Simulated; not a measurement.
# What PBE and r²SCAN cost for Ti2As

The system is a crystal of composition Ti2As. A run at the r²SCAN level (6 atoms, 8×8×8 k mesh) finished in 15 s, on 1 thread of an Intel Xeon 6975P-C (Granite Rapids). Every run below took under a minute.

Cell: 6 atoms, space group I4/mcm, edges of 5.039 Å, angles of 105.9°, 105.9° and 116.9°, 16.21 Å³ per atom. Single points with forces and stress, run with an electronic-structure code. Settings: an 8×8×8 k mesh; no spin polarisation. Each run used 1 thread of an Intel Xeon 6975P-C (Granite Rapids).

| Method | Basis | Gap (eV) | Pressure (GPa) | Largest force (eV/Å) | Wall time | Notes |
| --- | --- | --- | --- | --- | --- | --- |
| PBE | PAW, 420 eV | none | 0.0 | 0.002 | 54 s | also bands on a path, DOS, Bader charges, populations and fields on a grid |
| r²SCAN | PAW, 500 eV | none | −1.7 | 0.026 | 15 s |  |

No cost ratio is given, since the runs differ in settings.

The r²SCAN run was launched with `dft run input.yaml --threads 1 --pin off --max-ram 2560MiB --backend cpu --events-out ev --progress --plain --runs-dir out`.

Each time is the wall time of a single run on a shared host, where other jobs can slow it. The program was a development build of December 2026, and later builds may differ in speed. Results belong to these settings; their convergence is not shown here.
